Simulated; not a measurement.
# How long does r²SCAN take for GeSi2H2S?

GeSi2H2S (SMILES [Si]1=S=[SiH][GeH]=1) has 6 atoms, and is taken here as neutral and with spin multiplicity 1. A run at the r²SCAN-D4/def2-SVP level (96 basis functions) needed 6.6 s, on 1 thread of an Intel Xeon at 2.5 GHz (Skylake/Cascade Lake).

Neighbour distances: Ge–Si 2.34 to 2.53 Å, Si–S 2.13 to 2.27 Å, Ge–H 1.61 Å, Si–H 1.47 Å. Single points, computed with an electronic-structure code. Each one ran with 1 thread of an Intel Xeon at 2.5 GHz (Skylake/Cascade Lake).

| Method | Basis | Energy (hartree) | Wall time | Notes |
| --- | --- | --- | --- | --- |
| r²SCAN-D4 | def2-SVP (96 functions) | −3054.72155 | 6.6 s | no search from other starts |
| HF | STO-3G (47 functions) | −3017.21086 | 2.1 s |  |

No cost ratio is given, since the runs differ in settings. A busy host probably lengthened the run of HF/STO-3G.

The r²SCAN-D4/def2-SVP run was launched with `dft run input.yaml --threads 1 --pin off --max-ram 2610MiB --events-out events.jsonl --progress --plain --runs-dir runs`.

Each time is the wall time of a single run on a shared host, where other jobs can slow it. The program was a development build of December 2026, and later builds may differ in speed. Unless noted, its times include a search for a lower state from other starts. Results belong to these settings; their convergence is not shown here.
